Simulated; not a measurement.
# C63Se: results and run times by method

The system is a supercell of composition C63Se with a charge of −1 per cell. A run at the HSE06 level (64 atoms, 1×1×1 shifted k mesh) needed 2.0 min, on 7 threads of an Arm Neoverse V2.

Starting cell: 64 atoms, edges of 7.108 Å, angles of 90°, 5.61 Å³ per atom. Relaxation of the atoms, computed with an electronic-structure code. Further output: populations. Settings: plane waves to 420 eV with PAW; a 1×1×1 shifted k mesh; spin-polarised; symmetry off. PBEsol took 65 s on 7 threads of an Arm Neoverse V2. Result: gap 0.34 eV, net moment 1.00 μB.

Cell: 64 atoms, edges of 7.108 Å, angles of 90°, 5.61 Å³ per atom. Its atoms' positions may differ from those above. Single point with forces, populations and analysis of states, computed with an electronic-structure code. Settings: plane waves to 420 eV with PAW; a 1×1×1 shifted k mesh; spin-polarised; symmetry off. HSE06 took 2.0 min on 7 threads of an Arm Neoverse V2. Result: largest force 0.547 eV/Å.

At one k point in this cell, the results of HSE06 may be off. The forces show that the atoms are well away from equilibrium.

The HSE06 run was launched with `dft run in.yaml --threads 7 --pin off --max-ram 13300MiB --runs-dir r --events-out ev --progress --plain`.

Each time is the wall time of a single run on a shared host, where other jobs can slow it. The program was a development build of December 2026, and later builds may differ in speed. With spin, its times can include a search for a lower state. Gaps lie between the cell's highest filled and lowest empty level on the k mesh. The 1×1×1 mesh is coarse, and a denser one would cost more. Results belong to these settings; their convergence is not shown here.
